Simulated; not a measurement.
# How long does r²SCAN take for C2H4F2Sn?

C2H4F2Sn (SMILES FC(F)[CH2][SnH]) has 9 atoms, and is taken here as neutral and with spin multiplicity 1. A run at the r²SCAN-D4/def2-SVP level (102 basis functions) took 2.0 s, on 2 threads of an Arm Neoverse V1. Every run below took under ten seconds.

Neighbour distances include: Sn–C 2.29 Å, C–F 1.36 to 1.37 Å, C–C 1.50 Å, Sn–H 1.82 Å. Single points, computed with an electronic-structure code. Hardware for each run: 2 threads of an Arm Neoverse V1.

| Method | Basis | Energy (hartree) | Wall time | Notes |
| --- | --- | --- | --- | --- |
| r²SCAN-D4 | def2-SVP (102 functions) | −492.30066 | 2.0 s | no search from other starts; core potential |
| HF | STO-3G (51 functions) | −6236.45626 | 0.44 s |  |

No ratio is drawn from the two times, since the runs differ in settings.

The r²SCAN-D4/def2-SVP run was launched with `dft run input.yaml --threads 2 --pin off --max-ram 4350MiB --events-out events.jsonl --progress --plain --runs-dir runs`.

Each time is the wall time of a single run on a shared host, where other jobs can slow it. The times of the program are those of a development build of December 2026. Unless noted, its times include a search for a lower state from other starts. Results belong to these settings; their convergence is not shown here.
